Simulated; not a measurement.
# Timings for CH2BeBrF: r²SCAN, CCSD(T) and more

CH2BeBrF has 6 atoms, and is taken here as neutral and with spin multiplicity 1. A run at the CCSD(T)/def2-TZVPP level (157 basis functions) needed 3.6 min, on 1 thread of an AMD EPYC (Zen 3). Every run below took under five minutes.

Neighbour distances include: Be–Br 1.96 Å, C–F 1.46 Å, Be–F 1.66 Å, Be–C 1.69 Å. Single points, run with an electronic-structure code. Each run used 1 thread of an AMD EPYC (Zen 3).
- r²SCAN-D4 (def2-SVP, 79 functions; no search from other starts): 5.1 s; energy −2727.57456 hartree
- HF (STO-3G, 35 functions): 0.73 s; energy −2695.80244 hartree

No cost ratio is given, since the runs differ in settings.

Another geometry was used too. Neighbour distances include: Be–Br 1.98 Å, C–F 1.56 Å, Be–F 1.68 Å, Be–C 1.67 Å. Single point, computed with an electronic-structure code. Settings: def2-TZVPP (157 functions). CCSD(T) (11 frozen orbitals) took 3.6 min on 1 thread of an AMD EPYC (Zen 3). Result: energy −2726.44302 hartree, correlation energy −0.80876 hartree.

The CCSD(T)/def2-TZVPP run was launched with `dft run input.yaml --threads 1 --pin off --max-ram 2610MiB --events-out events.jsonl --progress --plain --runs-dir runs`.

Each time is the wall time of a single run on a host shared with other jobs, which makes it rough. The program was a development build of December 2026, and later builds may differ in speed. Unless noted, its times include a search for a lower state from other starts. The results hold for the settings shown, and need not be converged.
